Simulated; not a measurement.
# C6H17InO at 3 levels of theory: results, times and hardware

C6H17InO has 25 atoms, and is taken here with a charge of +1 and with spin multiplicity 2. A run at the PBE-QIDH/def2-TZVP level (369 basis functions) took 25 s, on 4 threads of an Intel Xeon 6975P-C (Granite Rapids), building on an earlier run.

Neighbour distances include: In–O 2.48 Å, In–C 2.21 to 2.23 Å, C–C 1.53 Å, O–H 0.98 Å. Single points, run with an electronic-structure code. Settings: def2-TZVP (369 functions); unrestricted; no search from other starts; core potential. Each one ran with 4 threads of an Intel Xeon 6975P-C (Granite Rapids).

| Method | Energy (hartree) | Wall time | Notes |
| --- | --- | --- | --- |
| PBE-D4 | −503.64423 | 10 s | started from an earlier run |
| PBE0-D4 | −503.67851 | 71 s |  |
| PBE-QIDH | −503.39476 | 25 s | 11 frozen orbitals; started from an earlier run |

No ratio to PBE-D4 is drawn for PBE0-D4 or PBE-QIDH, because of different settings or a start from an earlier run.

The PBE-QIDH run was launched with `dft run in.yaml --threads 4 --pin off --events-out ev --progress --plain --max-ram 6963MiB`.

Each time is the wall time of a single run on a shared host, where other jobs can slow it. The program was a development build of December 2026, and later builds may differ in speed. The results hold for the settings shown, and need not be converged.
